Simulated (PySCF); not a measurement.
# What BLYP and PBE0 cost for C4H5O3S

C4H5O3S (SMILES O=S(=O)([O-])C1C=CC1) has 13 atoms, and is taken here with a charge of −1 and with spin multiplicity 1. An NMR calculation at the PBE0/pcSseg-1 level (168 basis functions) needed 31 s in PySCF, on 1 thread of an Intel Xeon Platinum 8488C (Sapphire Rapids). Every run below took under five minutes.

Neighbour distances: S–O 1.46 Å, C–S 1.85 Å, C–C 1.33 to 1.54 Å, C–H 1.08 to 1.09 Å. NMR calculations, computed with PySCF 2.14.0 (with in-house routines). Settings: density fitting. Each one ran with 1 thread of an Intel Xeon Platinum 8488C (Sapphire Rapids).
- BLYP (ANO-RCC-VDZP, 141 functions): 82 s; mean C shielding 87.1 ppm, mean H shielding 27.43 ppm, HOMO–LUMO gap 3.50 eV
- BP86 (aug-pcSseg-1, 260 functions): 64 s; mean C shielding 81.1 ppm, mean H shielding 27.23 ppm, HOMO–LUMO gap 3.09 eV
- PBE0 (pcSseg-1, 168 functions; also field gradients and fields on a grid): 31 s; mean C shielding 87.0 ppm, mean H shielding 27.50 ppm, HOMO–LUMO gap 5.92 eV

No ratio to BLYP/ANO-RCC-VDZP is drawn for PBE0/pcSseg-1, since the runs differ in settings.

Times are wall-clock times, each measured once on a host shared with other jobs, which makes it rough. Results belong to these settings; their convergence is not shown here.
